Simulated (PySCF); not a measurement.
Timings for C6H12NO4: ωB97X and PBE0

C6H12NO4 (SMILES CNC(=O)CCC([O-])(O)OC) has 23 atoms, and is taken here with a charge of −1 and with spin multiplicity 1. An NMR calculation at the PBE0/pcSseg-1 level (247 basis functions) finished in 52 s in PySCF, on 1 thread of an Arm Neoverse V1. Every run below took under a minute.

Neighbour distances include: C–O 1.24 to 1.45 Å, C–N 1.34 to 1.43 Å, C–C 1.52 to 1.54 Å, O–H 0.96 Å. NMR calculation, run with PySCF 2.14.0 (with in-house routines). Settings: pcSseg-1 (247 functions); density fitting. PBE0 took 52 s on 1 thread of an Arm Neoverse V1. Result: mean C shielding 110.8 ppm, mean H shielding 27.97 ppm, HOMO–LUMO gap 7.21 eV.

The geometry is the same as above. Single point, run with PySCF 2.14.0 (with in-house routines). Settings: ma-def2-SVP (258 functions); density fitting. ωB97X-D3(BJ) took 31 s on 1 thread of an Arm Neoverse V1. Result: energy −591.37973 hartree, HOMO–LUMO gap 9.65 eV.

Times are wall-clock times, each measured once on a host shared with other jobs, which makes it rough. Results belong to these settings; their convergence is not shown here.
